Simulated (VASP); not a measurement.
# How long does HSE06 take for W2TeSe3?

The system is an interface cell of composition W2TeSe3. A run at the HSE06 level (6 atoms, 6×6×1 k mesh) finished in 30 min in VASP, with 4 MPI ranks on an AMD EPYC 7R13 (Zen 3).

Cell: 6 atoms, edges of 3.303, 3.303 and 25.040 Å, angles of 90°, 90° and 120°. Single points with forces and stress, computed with VASP 6.6.1. Settings: plane waves to 400 eV with PAW (Se, Te, W_sv); no spin polarisation.

| Method | k mesh | Gap (eV) | Largest force (eV/Å) | Wall time | Hardware | Notes |
| --- | --- | --- | --- | --- | --- | --- |
| PBEsol | 12×12×1 | 0.96 | 0.117 | 3.2 min | 1 MPI rank, Intel Xeon (Emerald Rapids) |  |
| HSE06 | 6×6×1 | 1.45 | 0.289 | 30 min | 4 MPI ranks, AMD EPYC 7R13 (Zen 3) | also fields on a grid |

No cost ratio is given, since the runs differ in hardware and settings. The time of HSE06 includes a first step with PBE, which took 49 s.

Each step of the HSE06 run was launched with `mpirun -np 4 vasp_std > vasp.out`.

Times are wall-clock times, each measured once on a shared host, where other jobs can slow it. Gaps lie between the cell's highest filled and lowest empty level on the k mesh. Results belong to these settings; their convergence is not shown here.
